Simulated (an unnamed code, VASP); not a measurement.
# Timings for Be2TeSe4: r²SCAN

The system is a crystal of composition Be2TeSe4. A relaxation of cell and atoms at the r²SCAN+rVV10 level (7 atoms, 6×6×6 k mesh) finished in 2.6 h in VASP, with 1 MPI rank on an AMD EPYC (Zen 3).

Starting cell: 7 atoms, space group I4/mmm, edges of 6.954 Å, angles of 135.6°, 135.6° and 64.6°, 23.19 Å³ per atom. Relaxation of cell and atoms, computed with VASP 6.6.1. Settings: plane waves to 660 eV with PAW (Be, Se, Te); a 6×6×6 k mesh; no spin polarisation. r²SCAN+rVV10 took 2.6 h with 1 MPI rank on an AMD EPYC (Zen 3). Result: relaxed volume 23.48 Å³/atom, no gap.

The time of r²SCAN+rVV10 includes a first relaxation with PBE, which took 24 min.

Starting cell: 7 atoms, space group P1, edges of 6.175, 6.197 and 6.164 Å, angles of 130°, 128.3° and 74.5°, 19.75 Å³ per atom. Relaxation of cell and atoms, run with the unnamed code. Settings: plane waves to 420 eV with PAW; a 6×6×6 k mesh; no spin polarisation; PBEsol. Result: relaxed volume 21.21 Å³/atom, no gap.

Each step of the r²SCAN+rVV10 run was launched with `mpirun -np 1 vasp_std > vasp.out`.

Each time is the wall time of a single run on a host shared with other jobs, which makes it rough. The unnamed code was a development build of December 2026. The results hold for the settings shown, and need not be converged.
